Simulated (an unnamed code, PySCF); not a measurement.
# What r²SCAN cost for C3H9ClSi

C3H9ClSi (SMILES CC[SiH2]CCl) has 14 atoms, and is taken here as neutral and with spin multiplicity 1. A TDDFT calculation at the PBE0/def2-SVPD level (183 basis functions) finished in PySCF.

Neighbour distances include: C–Cl 1.78 Å, Si–C 1.90 to 1.91 Å, C–C 1.52 Å, Si–H 1.47 Å. Single points, run with the unnamed code. Hardware for each run: 2 threads of an Intel Xeon 6975P-C (Granite Rapids).

| Method | Basis | Energy (hartree) | HOMO–LUMO gap (eV) | Wall time | Notes |
| --- | --- | --- | --- | --- | --- |
| r²SCAN-D4 | def2-SVP (123 functions) | −868.97345 | 6.78 | 1.2 s | no search from other starts |
| HF | STO-3G (42 functions) | −857.67673 | – | 0.14 s |  |

No cost ratio is given, since the runs differ in settings.

Another geometry was used too. Neighbour distances include: C–Cl 1.78 Å, Si–C 1.90 to 1.91 Å, C–C 1.53 Å, Si–H 1.46 to 1.47 Å. TDDFT calculation with polarisability, computed with PySCF 2.14.0 (with in-house routines). Settings: def2-SVPD (183 functions); density fitting; PBE0 (6 singlets and 2 triplets). Result: lowest singlet excitation 6.68 eV, HOMO–LUMO gap 8.11 eV.

The r²SCAN-D4/def2-SVP run was launched with `dft run input.yaml --threads 2 --pin off --max-ram 5220MiB --events-out events.jsonl --progress --plain --runs-dir runs`.

Each time is the wall time of a single run on a shared host, where other jobs can slow it. The times of the unnamed code are those of a development build of December 2026. Unless noted, its times include a search for a lower state from other starts. The results hold for the settings shown, and need not be converged.
